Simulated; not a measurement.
# The cost of calculations on HSO2

HSO2 (SMILES O=[S]O) has 4 atoms, and is taken here as neutral and with spin multiplicity 2. A run at the CCSD(T)/def2-TZVPP level (118 basis functions) needed 13 s, on 2 threads of an Intel Xeon 6975P-C (Granite Rapids). Every run below took under five minutes.

Neighbour distances at the start: S–O 1.47 to 1.63 Å, O–H 0.97 Å. Geometry optimisations, run with an electronic-structure code. Settings: def2-TZVPP (118 functions); unrestricted. Each one ran with 2 threads of an Arm Neoverse N1.

| Method | Energy (hartree) | Dipole (D) | Wall time | Notes |
| --- | --- | --- | --- | --- |
| PBE-D4 | −548.97755 | 1.25 | 36 s |  |
| r²SCAN-D4 | −549.19367 | 1.33 | 53 s |  |
| B3LYP-D4 | −549.30800 | 1.32 | 27 s |  |
| B2PLYP | −549.06855 | – | 2.4 min | 7 frozen orbitals |

No ratio to PBE-D4 is drawn for r²SCAN-D4, B3LYP-D4 or B2PLYP, because of possibly different numbers of steps.

Neighbour distances: S–O 1.47 to 1.63 Å, O–H 0.97 Å. Single points, computed with an electronic-structure code. Settings: def2-TZVPP (118 functions); unrestricted. Each one ran with 2 threads of an Intel Xeon 6975P-C (Granite Rapids).

| Method | Energy (hartree) | Correlation energy (hartree) | Wall time | Notes |
| --- | --- | --- | --- | --- |
| PBE-D4 | −548.97628 | – | 1.0 s |  |
| CCSD(T) | −548.55637 | −0.67739 | 13 s | 7 frozen orbitals |

No ratio is drawn from the two times, since the runs differ in settings.

Neighbour distances at the start: S–O 1.47 to 1.63 Å, O–H 0.97 Å. Geometry optimisation, computed with an electronic-structure code. Settings: def2-TZVPP (118 functions); unrestricted. MP2 (7 frozen orbitals) took 42 s on 2 threads of an Arm Neoverse N1. Result: energy −548.51680 hartree, correlation energy −0.63866 hartree.

The CCSD(T) run was launched with `dft run in.yaml --threads 2 --pin off --events-out ev --progress --plain --max-ram 4352MiB`.

Times are wall-clock times, each measured once on a shared host, where other jobs can slow it. The program was a development build of December 2026, and later builds may differ in speed. Unless noted, its times include a search for a lower state from other starts. Results belong to these settings; their convergence is not shown here.
